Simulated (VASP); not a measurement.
# What PBE and r²SCAN cost for ZnSn2N

The system is a periodic cell of composition ZnSn2N. A run at the r²SCAN level (4 atoms, 12×8×8 k mesh) took 52 min in VASP, with 1 MPI rank on an Intel Xeon.

Cell: 4 atoms, space group P1, edges of 3.251, 5.170 and 5.888 Å, angles of 64.5°, 81.1° and 75.3°, 21.58 Å³ per atom. Single points with forces and stress, computed with VASP 6.6.1. Settings: a 12×8×8 k mesh; no spin polarisation.

| Method | Basis | Gap (eV) | Pressure (GPa) | Largest force (eV/Å) | Wall time | Hardware |
| --- | --- | --- | --- | --- | --- | --- |
| PBE | PAW (N, Sn_d, Zn), 600 eV | none | 0.1 | 0.054 | 14 min | 1 MPI rank, AMD EPYC (Zen 5) |
| r²SCAN | PAW (N, Sn_d, Zn), 660 eV | none | −2.2 | 0.285 | 52 min | 1 MPI rank, Intel Xeon |

No cost ratio is given, since the runs differ in hardware and settings. The time of r²SCAN includes a first step with PBE, which took 16 min.

Each step of the r²SCAN run was launched with `mpirun -np 1 vasp_std > vasp.out`.

Times are wall-clock times, each measured once on a shared host, where other jobs can slow it. The results hold for the settings shown, and need not be converged.
